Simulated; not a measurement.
# The cost of calculations on SiN2H5Cl

SiN2H5Cl has 9 atoms, and is taken here as neutral and with spin multiplicity 1. A run at the CCSD(T)/def2-TZVPP level (216 basis functions) took 67 s, on 4 threads of an Arm Neoverse V1.

Neighbour distances: Si–N 1.71 to 1.75 Å, Cl–H 1.32 Å, N–H 1.01 Å. No bond of normal length joins SiN2H4 and HCl, which come within 1.87 Å. The geometry need not be a minimum. Single points, computed with an electronic-structure code. Hardware for each run: 4 threads of an Arm Neoverse V1.

| Method | Basis | Energy (hartree) | Correlation energy (hartree) | HOMO–LUMO gap (eV) | Wall time | Notes |
| --- | --- | --- | --- | --- | --- | --- |
| BLYP-D4 | def2-TZVPP (216 functions) | −862.30075 | – | – | 2.2 s |  |
| PBE-D4 | def2-TZVPP (216 functions) | −861.85980 | – | – | 2.1 s |  |
| B97M-V | def2-TZVPP (216 functions) | −862.11128 | – | – | 7.5 s |  |
| r²SCAN-D4 | def2-TZVPP (216 functions) | −862.20482 | – | – | 4.1 s |  |
| HF | STO-3G (33 functions) | −850.56636 | – | – | 0.10 s |  |
| B3LYP-D4 | def2-TZVPP (216 functions) | −862.37843 | – | – | 2.6 s |  |
| PBE0-D4 | def2-TZVPP (216 functions) | −861.92670 | – | 5.89 | 3.2 s |  |
| ωB97M-V | def2-TZVPP (216 functions) | −862.23769 | – | – | 7.5 s |  |
| B2PLYP | def2-TZVPP (216 functions) | −861.98867 | – | – | 4.8 s | 12 frozen orbitals |
| MP2 | def2-QZVPP (404 functions) | −861.19069 | −0.80648 | – | 22 s | 12 frozen orbitals |
| RPA@PBE | def2-TZVPP (216 functions) | −861.53733 | −1.22719 | – | 4.4 s | 12 frozen orbitals |
| CCSD(T) | def2-TZVPP (216 functions) | −861.17897 | −0.82216 | – | 67 s | 12 frozen orbitals |

At the same numerical settings on the same kind of machine, B2PLYP/def2-TZVPP took about 2.3 times as long as PBE-D4/def2-TZVPP, RPA@PBE/def2-TZVPP about 2.1 times and CCSD(T)/def2-TZVPP about 32 times. No ratio to PBE-D4/def2-TZVPP is drawn for MP2/def2-QZVPP, since the runs differ in settings.

The CCSD(T)/def2-TZVPP run was launched with `dft run in.yaml --threads 4 --pin off --events-out ev --progress --plain --max-ram 9574MiB`.

Each time is the wall time of a single run on a host shared with other jobs, which makes it rough. The program was a development build of December 2026, and later builds may differ in speed. Unless noted, its times include a search for a lower state from other starts. The results hold for the settings shown, and need not be converged.
